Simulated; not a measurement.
How long does CCSD(T) take for SiH3S2O?

SiH3S2O has 7 atoms, and is taken here with a charge of +1 and with spin multiplicity 1. A run at the CCSD(T)/def2-TZVPP level (199 basis functions) needed 47 s, on 2 threads of an Intel Xeon Platinum 8175M (Skylake).

Neighbour distances include: Si–S 2.16 to 2.49 Å, S–O 1.77 Å, Si–O 1.91 Å, S–H 1.35 Å. Single points, run with an electronic-structure code. Settings: def2-TZVPP (199 functions). Hardware for each run: 2 threads of an Intel Xeon Platinum 8175M (Skylake).

Method     Energy (hartree)  Correlation energy (hartree)  HOMO–LUMO gap (eV)  Wall time  Notes
PBE-D4     −1162.13044       –                             –                   2.4 s
r²SCAN-D4  −1162.56373       –                             –                   4.4 s
B3LYP-D4   −1162.74795       –                             –                   3.6 s
PBE0-D4    −1162.20887       –                             5.01                4.0 s
ωB97M-V    −1162.60228       –                             –                   10 s
CCSD(T)    −1161.16115       −0.77337                      –                   47 s       16 frozen orbitals

On like hardware and at like settings, r²SCAN-D4 took about 1.8 times as long as PBE-D4, ωB97M-V about 4.2 times and CCSD(T) about 20 times.

The CCSD(T) run was launched with:
    dft run in.yaml --threads 2 --pin off --events-out ev --progress --plain --max-ram 4352MiB

Each time is the wall time of a single run on a shared host, where other jobs can slow it. The program was a development build of December 2026, and later builds may differ in speed. Unless noted, its times include a search for a lower state from other starts. The results hold for the settings shown, and need not be converged.
